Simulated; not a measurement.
# What PBE and PBE0 cost for Zr2F8

Zr2F8 has 10 atoms, and is taken here with a charge of +1 and with spin multiplicity 2. A run at the PBE0-D4/def2-TZVP level (328 basis functions) needed 22 s, on 4 threads of an Intel Xeon Platinum 8581C (Emerald Rapids). Every run below took under a minute.

Neighbour distances: Zr–Zr 3.56 Å, Zr–F 1.90 to 2.15 Å. Single points, computed with an electronic-structure code. Settings: def2-TZVP (328 functions); unrestricted; no search from other starts; core potential. Each one ran with 4 threads of an Intel Xeon Platinum 8581C (Emerald Rapids).

| Method | Energy (hartree) | Wall time | Notes |
| --- | --- | --- | --- |
| PBE-D4 | −892.77288 | 12 s | started from an earlier run |
| LC-ωPBE | −892.98733 | 38 s | started from an earlier run |
| PBE0-D4 | −892.64446 | 22 s |  |

No ratio to PBE-D4 is drawn for LC-ωPBE or PBE0-D4, because of different settings or a start from an earlier run.

The PBE0-D4 run was launched with `dft run in.yaml --threads 4 --pin off --events-out ev --progress --plain --max-ram 4787MiB`.

Each time is the wall time of a single run on a host shared with other jobs, which makes it rough. The program was a development build of December 2026, and later builds may differ in speed. The results hold for the settings shown, and need not be converged.
